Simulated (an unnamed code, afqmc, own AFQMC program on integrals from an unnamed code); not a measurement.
# Timings for TiSiH2: PBE and more

TiSiH2 has 4 atoms, and is taken here as neutral and with spin multiplicity 5, which need not be its ground state.

Neighbour distances: Ti–Si 2.49 Å, Ti–H 1.74 Å. The geometry need not be a minimum. Single points, run with the unnamed code.

| Method | Basis | Energy (hartree) | Correlation energy (hartree) | Wall time | Hardware | Notes |
| --- | --- | --- | --- | --- | --- | --- |
| PBE | def2-SVP (59 functions) | −1139.40218 | – | 19 s | 1 thread, Arm Neoverse V1 | unrestricted |
| revPBE | def2-SVP (59 functions) | −1139.62659 | – | 19 s | 1 thread, Arm Neoverse V1 | unrestricted |
| r²SCAN | def2-SVP (59 functions) | −1139.72324 | – | 37 s | 1 thread, Arm Neoverse V1 | unrestricted |
| HF | def2-SVP (59 functions) | −1138.18746 | – | 5.0 s | 1 thread, Arm Neoverse V1 | unrestricted |
| B3LYP | def2-SVP (59 functions) | −1139.81238 | – | 12 s | 1 thread, Arm Neoverse V1 | unrestricted |
| PBE0 | def2-SVP (59 functions) | −1139.44757 | – | 13 s | 1 thread, Arm Neoverse V1 | unrestricted |
| ωB97M-V | def2-SVP (59 functions) | −1139.67755 | – | 36 s | 1 thread, Arm Neoverse V1 | unrestricted |
| B2PLYP | def2-SVP (59 functions) | −1139.37973 | – | 10 s | 1 thread, Arm Neoverse V1 | 14 frozen orbitals; unrestricted |
| MP2 | def2-SVP (59 functions) | −1138.32086 | −0.13340 | 15 s | 1 thread, Arm Neoverse V1 | 14 frozen orbitals; unrestricted |
| RPA@PBE | def2-SVP (59 functions) | −1138.47919 | −0.35433 | 25 s | 1 thread, Arm Neoverse V1 | 14 frozen orbitals; unrestricted |
| MRCISD+Q(6,6) | def2-SVP (59 functions) | −1138.36457 | – | 11 s | 1 thread, Intel Xeon 6975P-C (Granite Rapids) | frozen core; restricted open-shell |
| CCSD | def2-SVP (59 functions) | −1138.35924 | −0.17178 | 44 s | 1 thread, Arm Neoverse V1 | 14 frozen orbitals; unrestricted |
| CCSD(T) | def2-SVP (59 functions) | −1138.36821 | −0.18075 | 47 s | 1 thread, Arm Neoverse V1 | 14 frozen orbitals; unrestricted |
| CCSD(T) | def2-QZVPP (223 functions) | −1138.65766 | −0.22691 | 50 s | 1 × NVIDIA H100 + 1 thread, AMD EPYC 7R13 (Zen 3) | 14 frozen orbitals; unrestricted |
| CCSDT(Q) | def2-SVP (59 functions) | −1138.37193 | −0.18446 | 2.1 min | 1 thread, Arm Neoverse V1 | 14 frozen orbitals; unrestricted |

No ratio to PBE/def2-SVP is drawn for the higher levels, because of different hardware or settings or searches for a lower state. CCSDT(Q)/def2-SVP lies 3.72 millihartree below CCSD(T)/def2-SVP. The T1 diagnostic reaches 0.053, so coupled cluster is less dependable here than usual.

The geometry is the same as above. Single points, run with afqmc (an in-house AFQMC program). Settings: unrestricted; 10 correlated electrons; integrals made beforehand.

| Method | Basis | Energy (hartree) | Hardware | Notes |
| --- | --- | --- | --- | --- |
| AFQMC/HF | def2-SVP (59 functions) | −1138.36771 | 1 thread, AMD EPYC 7571 | phaseless, with the HF trial state; statistical error 2.08 millihartree |
| AFQMC/HF | def2-TZVP (94 functions) | −1138.60439 | 1 × NVIDIA H100 + 2 threads, AMD EPYC 7R13 (Zen 3) | phaseless, with the HF trial state; statistical error 0.91 millihartree |

The AFQMC/HF/def2-TZVP run was launched with `afqmc ham --method phaseless --trial hf --walkers 2100 --populations 20 --least-time 40 --time-step 0.005 --steps-per-block 20 --equilibration-blocks 160 --max-blocks 4000 --target-error 0.0009500000000000001 --factor-cut 1e-05 --start spin_pure --seed 2996 --taylor-order 6`.

Each time is the wall time of a single run on a host shared with other jobs, which makes it rough. Other jobs may have used the GPU too. The unnamed code was a development build of December 2026, and later builds may differ in speed. Unless noted, its times include a search for a lower state from other starts. The results hold for the settings shown, and need not be converged.
